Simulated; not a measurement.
# Timings for Ge2H8O: PBE and PBE0

Ge2H8O has 11 atoms, and is taken here as neutral and with spin multiplicity 1. A geometry optimisation at the PBE0/def2-SVP level (118 basis functions) finished in 48 s, on 4 threads of an Arm Neoverse V2. Every run below took under a minute.

Neighbour distances at the start: Ge–Ge 2.41 Å, Ge–H 1.53 to 1.55 Å, O–H 0.96 to 0.98 Å. No bond of normal length joins Ge2H6 and H2O, which come within 1.90 Å. Geometry optimisation, run with an electronic-structure code. Settings: def2-SVP (118 functions). PBE0 took 48 s on 4 threads of an Arm Neoverse V2. Result: energy −4232.83310 hartree, dipole 2.07 D.

Neighbour distances at the start: Ge–Ge 2.43 Å, Ge–H 1.55 to 1.56 Å, O–H 0.98 to 0.99 Å. No bond of normal length joins Ge2H6 and H2O, which come within 1.86 Å. Geometry optimisation, run with an electronic-structure code. Settings: def2-SVP (118 functions). PBE-D4 took 11 s on 4 threads of an Arm Neoverse V1. Result: energy −4232.71692 hartree, dipole 1.87 D.

The PBE0 run was launched with `dft run input.yaml --threads 4 --pin off --max-ram 5120MiB --backend cpu --events-out ev --progress --plain --runs-dir out`.

Each time is the wall time of a single run on a host shared with other jobs, which makes it rough. The program was a development build of December 2026, and later builds may differ in speed. Unless noted, its times include a search for a lower state from other starts. The results hold for the settings shown, and need not be converged.
